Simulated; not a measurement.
# BSiF2 at 2 levels of theory: results, times and hardware

BSiF2 has 4 atoms, and is taken here with a charge of +1 and with spin multiplicity 3, which need not be its ground state. A run at the PBE0/def2-TZVPD level (160 basis functions) finished in 4.8 s, on 1 thread of an Intel Xeon 6975P-C (Granite Rapids). Every run below took under ten seconds.

Neighbour distances: Si–F 1.60 Å, B–Si 2.38 Å, B–F 1.23 Å. Single point, computed with an electronic-structure code. Settings: def2-TZVPD (160 functions); unrestricted. PBE0 took 4.8 s on 1 thread of an Intel Xeon 6975P-C (Granite Rapids). Result: energy −513.41875 hartree.

Another geometry was used too. Neighbour distances: Si–F 1.57 Å, B–Si 1.93 Å, B–F 1.24 Å. Single point, run with an electronic-structure code. Settings: def2-SVP (60 functions); unrestricted; no search from other starts. r²SCAN-D4 took 1.0 s on 1 thread of an Intel Xeon 6975P-C (Granite Rapids). Result: energy −513.28729 hartree.

The PBE0/def2-TZVPD run was launched with `dft run input.yaml --threads 1 --pin off --max-ram 2610MiB --events-out events.jsonl --progress --plain --runs-dir runs`.

Each time is the wall time of a single run on a shared host, where other jobs can slow it. The times of the program are those of a development build of December 2026. Unless noted, its times include a search for a lower state from other starts. The results hold for the settings shown, and need not be converged.
